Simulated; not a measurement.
Timings for HfTa23O59: PBEsol, HSE06 and more

The system is a supercell of composition HfTa23O59 with a charge of −1 per cell. A run at the HSE06 level (83 atoms, 1×1×1 k mesh) needed 26 s, on one NVIDIA H100 GPU and 4 threads of an AMD EPYC 7R13 (Zen 3), building on an earlier run. Every run below took under a minute.

Cell: 83 atoms, edges of 13.272, 13.272 and 10.709 Å, angles of 90°, 90° and 50.9°, 17.63 Å³ per atom. Single points with forces, run with an electronic-structure code. Settings: no spin polarisation. Each run used one NVIDIA H100 GPU and 4 threads of an AMD EPYC 7R13 (Zen 3).

Method  Basis                         k mesh         Gap (eV)  Largest force (eV/Å)  Wall time  Notes
PBEsol  PAW (an earlier set), 420 eV  2×2×2 shifted  0.71      0.076                 13 s       started from an earlier run; also populations and analysis of states
r²SCAN  PAW (an earlier set), 500 eV  1×1×1          0.85      0.264                 4.1 s
HSE06   PAW (an earlier set), 420 eV  1×1×1          1.41      0.520                 26 s       started from an earlier run; also populations and analysis of states

No ratio to PBEsol is drawn for r²SCAN or HSE06, since the runs differ in settings.

Times are wall-clock times, each measured once on a shared host, where other jobs can slow it. Other jobs may have used the GPU too. The times of the program are those of a development build of December 2026. Gaps lie between the cell's highest filled and lowest empty level on the k mesh. Results belong to these settings; their convergence is not shown here.
